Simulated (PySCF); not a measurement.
OsO3Cl at 4 levels of theory: results, times and hardware

OsO3Cl has 5 atoms, and is taken here with a charge of −1 and with spin multiplicity 3, which need not be its ground state. A run at the PBE0 level (92 basis functions) took 5.8 s in PySCF, on 2 threads of an Arm Neoverse V1, building on an earlier run. Every run below took under ten seconds.

Neighbour distances: Os–Cl 2.40 Å, Os–O 1.74 to 1.77 Å. Single points with forces, run with PySCF 2.14.0. Settings: Os def2-SVP with ECP60, O def2-SVP, Cl def2-SVP (92 functions); unrestricted; density fitting; started from an earlier run. Each run used 2 threads of an Arm Neoverse V1.

Method  Energy (hartree)  Wall time
PBE     −776.01905        5.9 s
M06-L   −776.38489        9.4 s
HF      −773.60527        3.7 s
PBE0    −775.93872        5.8 s

No ratio to PBE is drawn for M06-L or PBE0, because of a start from an earlier run. The highest filled level lies above zero in at least one run, where the extra charge is then held only by the finite basis. ⟨S²⟩ of the unrestricted determinant reaches 2.24, against 2.00 for a pure spin state.

The PBE0 run was launched with:
    OMP_NUM_THREADS=2 python run.py

Times are wall-clock times, each measured once on a shared host, where other jobs can slow it. Results belong to these settings; their convergence is not shown here.
